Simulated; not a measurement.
# C5Si3 at 8 levels of theory: results, times and hardware

C5Si3 has 8 atoms, and is taken here as neutral and with spin multiplicity 3, which need not be its ground state. A run at the CCSD(T)/def2-SVP level (124 basis functions) finished in 45 s, on 4 threads of an Arm Neoverse V1, building on an earlier run. Every run below took under a minute.

Neighbour distances: Si–C 1.80 to 1.94 Å, C–C 1.39 to 1.49 Å. Single points, run with an electronic-structure code. Settings: unrestricted; no search from other starts; started from an earlier run. Hardware for each run: 4 threads of an Arm Neoverse V1.

| Method | Basis | Energy (hartree) | Correlation energy (hartree) | Wall time | Notes |
| --- | --- | --- | --- | --- | --- |
| LDA | def2-TZVP (266 functions) | −1053.65639 | – | 4.3 s |  |
| PBE-D4 | def2-TZVP (266 functions) | −1058.16893 | – | 8.5 s |  |
| r²SCAN-D4 | def2-TZVP (266 functions) | −1058.62775 | – | 41 s |  |
| B3LYP-D4 | def2-TZVP (266 functions) | −1058.87273 | – | 21 s |  |
| LC-ωPBE | def2-TZVP (266 functions) | −1058.30824 | – | 23 s |  |
| PBE0-D4 | def2-TZVP (266 functions) | −1058.22484 | – | 21 s |  |
| MP2 | def2-TZVP (266 functions) | −1056.93653 | −1.04416 | 19 s | 20 frozen orbitals |
| CCSD(T) | def2-SVP (124 functions) | −1056.32874 | −0.95083 | 45 s | 20 frozen orbitals |

No ratio to PBE-D4/def2-TZVP is drawn for the higher levels, because of different settings or a start from an earlier run.

The CCSD(T)/def2-SVP run was launched with `dft run in.yaml --threads 4 --pin off --events-out ev --progress --plain --max-ram 8704MiB`.

Times are wall-clock times, each measured once on a host shared with other jobs, which makes it rough. The times of the program are those of a development build of December 2026. Results belong to these settings; their convergence is not shown here.
